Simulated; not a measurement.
How long does PBE0 take for Sc2B2?

Sc2B2 has 4 atoms, and is taken here with a charge of −1 and with spin multiplicity 2. A run at the PBE0-D4/def2-TZVPD level (170 basis functions) finished in 26 s, on 2 threads of an Arm Neoverse V2, building on an earlier run. Every run below took under five minutes.

Neighbour distances: Sc–Sc 2.74 Å, Sc–B 2.23 Å, B–B 1.55 Å. Single points, computed with an electronic-structure code. Settings: def2-TZVPD (170 functions); unrestricted; no search from other starts; started from an earlier run. Hardware for each run: 2 threads of an Arm Neoverse V2.

Method     Energy (hartree)  Wall time
PBE-D4     −1570.47292       50 s
r²SCAN-D4  −1570.87209       1.7 min
PBE0-D4    −1570.51422       26 s

No ratio to PBE-D4 is drawn for r²SCAN-D4 or PBE0-D4, because of a start from an earlier run. The highest filled level lies above zero in at least one run, where the extra charge is then held only by the finite basis. ⟨S²⟩ of the unrestricted determinant reaches 1.42, against 0.75 for a pure spin state.

The PBE0-D4 run was launched with:
    dft run in.yaml --threads 2 --pin off --events-out ev --progress --plain --max-ram 4352MiB

Each time is the wall time of a single run on a shared host, where other jobs can slow it. The times of the program are those of a development build of December 2026. The results hold for the settings shown, and need not be converged.
